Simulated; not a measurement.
# What PBE0 and CCSD(T) cost for CH4AlLiSn

CH4AlLiSn has 8 atoms, and is taken here as neutral and with spin multiplicity 1. A run at the CCSD(T)/def2-TZVP level (156 basis functions) needed 33 s, on 2 threads of an Arm Neoverse V2. Every run below took under a minute.

Neighbour distances include: Al–Sn 2.51 Å, Li–Sn 2.73 Å, Al–C 1.98 Å, Li–Al 3.06 Å. Single points, run with an electronic-structure code. Settings: core potential. Each run used 2 threads of an Arm Neoverse V2.

| Method | Basis | Energy (hartree) | Correlation energy (hartree) | HOMO–LUMO gap (eV) | Dipole (D) | Wall time | Notes |
| --- | --- | --- | --- | --- | --- | --- | --- |
| PBE0 | def2-TZVPD (189 functions) | −504.61873 | – | 3.18 | 5.02 | 5.4 s | also forces |
| CCSD(T) | def2-TZVP (156 functions) | −503.59253 | −0.66334 | – | – | 33 s | 10 frozen orbitals |

No ratio is drawn from the two times, since the runs differ in settings.

The CCSD(T)/def2-TZVP run was launched with `dft run input.yaml --threads 2 --pin off --max-ram 4350MiB --events-out events.jsonl --progress --plain --runs-dir runs`.

Each time is the wall time of a single run on a host shared with other jobs, which makes it rough. The times of the program are those of a development build of December 2026. Unless noted, its times include a search for a lower state from other starts. The results hold for the settings shown, and need not be converged.
